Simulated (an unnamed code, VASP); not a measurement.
# Mg6Si3: results and run times by method

The system is a slab of composition Mg6Si3. A relaxation of the atoms at the r²SCAN level (9 atoms, 7×7×1 k mesh) needed 17 min in VASP, with 2 MPI ranks on an Intel Xeon 6975P-C (Granite Rapids).

Starting cell: 9 atoms, edges of 4.474, 4.474 and 23.133 Å, angles of 90°, 90° and 120°. Relaxation of the atoms, run with VASP 6.6.1. Settings: plane waves to 520 eV with PAW (Mg, Si); a 7×7×1 k mesh; no spin polarisation. r²SCAN took 17 min with 2 MPI ranks on an Intel Xeon 6975P-C (Granite Rapids). Result: gap 0.90 eV.

Another structure of this composition, at the start: 9 atoms, edges of 4.500, 6.365 and 18.500 Å, angles of 90°. Relaxation of the atoms, computed with the unnamed code. Settings: plane waves to 420 eV with PAW (an earlier set); a 6×4×1 k mesh; no spin polarisation; PBE. Result: gap 0.04 eV.

The r²SCAN run was launched with `mpirun -np 2 vasp_std > vasp.out`.

Each time is the wall time of a single run on a shared host, where other jobs can slow it. The unnamed code was a development build of December 2026. Gaps lie between the cell's highest filled and lowest empty level on the k mesh. Results belong to these settings; their convergence is not shown here.
